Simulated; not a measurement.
# What r²SCAN and CCSD(T) cost for C2H2N

C2H2N (SMILES [C]#[N+][CH2-]) has 5 atoms, and is taken here as neutral and with spin multiplicity 2. A run at the CCSD(T)/def2-TZVP level (105 basis functions) finished in 7.2 s, on 1 thread of an Intel Xeon 6975P-C (Granite Rapids). Every run below took under ten seconds.

Neighbour distances: C–N 1.20 to 1.33 Å, C–H 1.10 Å. Single points, run with an electronic-structure code. Settings: unrestricted. Each run used 1 thread of an Intel Xeon 6975P-C (Granite Rapids).
- PBE0 (def2-TZVPD, 129 functions; also forces): 1.8 s; energy −131.94475 hartree, dipole 3.30 D
- CCSD(T) (def2-TZVP, 105 functions; 3 frozen orbitals): 7.2 s; energy −131.82257 hartree, correlation energy −0.50529 hartree

No ratio is drawn from the two times, since the runs differ in settings.

Another geometry was used too. Neighbour distances: C–N 1.19 to 1.30 Å, C–H 1.08 Å. Single point, run with an electronic-structure code. Settings: def2-SVP (52 functions); unrestricted; no search from other starts. r²SCAN-D4 took 0.76 s on 1 thread of an Intel Xeon 6975P-C (Granite Rapids). Result: energy −131.87890 hartree.

The CCSD(T)/def2-TZVP run was launched with `dft run input.yaml --threads 1 --pin off --max-ram 2610MiB --events-out events.jsonl --progress --plain --runs-dir runs`.

Each time is the wall time of a single run on a host shared with other jobs, which makes it rough. The times of the program are those of a development build of December 2026. Unless noted, its times include a search for a lower state from other starts. Results belong to these settings; their convergence is not shown here.
